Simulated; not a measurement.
# C2H8FGaOSi: results and run times by method

C2H8FGaOSi (SMILES C[SiH2][GaH][CH](O)F) has 14 atoms, and is taken here as neutral and with spin multiplicity 1. A run at the CCSD(T)/def2-TZVPP level (326 basis functions) finished in 6.0 s, on one NVIDIA H100 GPU and 2 threads of an AMD EPYC 7R13 (Zen 3).

Neighbour distances include: Ga–Si 2.41 Å, Ga–C 2.02 Å, Si–C 1.88 Å, C–F 1.41 Å. Single points, computed with an electronic-structure code. Hardware for each run: one NVIDIA H100 GPU and 2 threads of an AMD EPYC 7R13 (Zen 3).

| Method | Basis | Energy (hartree) | Correlation energy (hartree) | HOMO–LUMO gap (eV) | Dipole (D) | Wall time | Notes |
| --- | --- | --- | --- | --- | --- | --- | --- |
| LDA | def2-TZVPP (326 functions) | −2464.41765 | – | 3.12 | – | 3.6 s |  |
| revPBE-D4 | def2-TZVPP (326 functions) | −2470.29229 | – | 3.33 | – | 3.1 s |  |
| B97M-V | def2-TZVPP (326 functions) | −2470.04312 | – | 3.59 | – | 4.1 s |  |
| r²SCAN-D4 | def2-TZVPP (326 functions) | −2470.38242 | – | 3.69 | 1.54 | 4.0 s | also forces |
| HSE06-D4 | def2-TZVPP (326 functions) | −2469.88503 | – | 4.47 | – | 2.9 s |  |
| LC-ωPBE | def2-TZVPP (326 functions) | −2470.06032 | – | 9.92 | – | 2.7 s |  |
| PBE0-D4 | def2-TZVPP (326 functions) | −2469.90527 | – | 5.23 | – | 2.5 s |  |
| PBE-QIDH | def2-TZVPP (326 functions) | −2469.43790 | – | – | – | 3.0 s | 18 frozen orbitals |
| MP2 | def2-QZVPP (627 functions) | −2468.54977 | −1.51246 | – | – | 7.5 s | 18 frozen orbitals |
| RPA@PBE | def2-TZVPP (326 functions) | −2468.80773 | −1.92474 | – | – | 3.2 s | 18 frozen orbitals |
| CCSD(T) | def2-TZVPP (326 functions) | −2468.25610 | −1.27910 | – | – | 6.0 s | 18 frozen orbitals |

No ratio to LDA/def2-TZVPP is drawn for the higher levels, because of different settings or a GPU on a shared host.

The CCSD(T)/def2-TZVPP run was launched with `dft run in.yaml --threads 2 --pin off --events-out ev --progress --plain --max-ram 22528MiB --backend cuda --devices 0, --max-vram 18GiB`.

Each time is the wall time of a single run on a shared host, where other jobs can slow it. Other jobs may have used the GPU too. The times of the program are those of a development build of December 2026. Unless noted, its times include a search for a lower state from other starts. The results hold for the settings shown, and need not be converged.
